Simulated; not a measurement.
# CH8BSSi: results and run times by method

CH8BSSi (SMILES C[BH-]([SiH2+])[SH2+]) has 12 atoms, and is taken here with a charge of +1 and with spin multiplicity 1. A run at the r²SCAN-D4/def2-SVP level (104 basis functions) needed 2.1 s, on 2 threads of an Intel Xeon Platinum 8175M (Skylake). Every run below took under ten seconds.

Neighbour distances include: B–S 2.08 Å, B–Si 1.97 Å, B–C 1.62 Å, S–H 1.34 Å. Single points, run with an electronic-structure code. Hardware for each run: 2 threads of an Intel Xeon Platinum 8175M (Skylake).
- r²SCAN-D4 (def2-SVP, 104 functions; no search from other starts): 2.1 s; energy −754.77570 hartree
- HF (STO-3G, 36 functions): 0.24 s; energy −745.02854 hartree

No cost ratio is given, since the runs differ in settings.

The r²SCAN-D4/def2-SVP run was launched with `dft run input.yaml --threads 2 --pin off --max-ram 4350MiB --events-out events.jsonl --progress --plain --runs-dir runs`.

Times are wall-clock times, each measured once on a shared host, where other jobs can slow it. The program was a development build of December 2026, and later builds may differ in speed. Unless noted, its times include a search for a lower state from other starts. The results hold for the settings shown, and need not be converged.
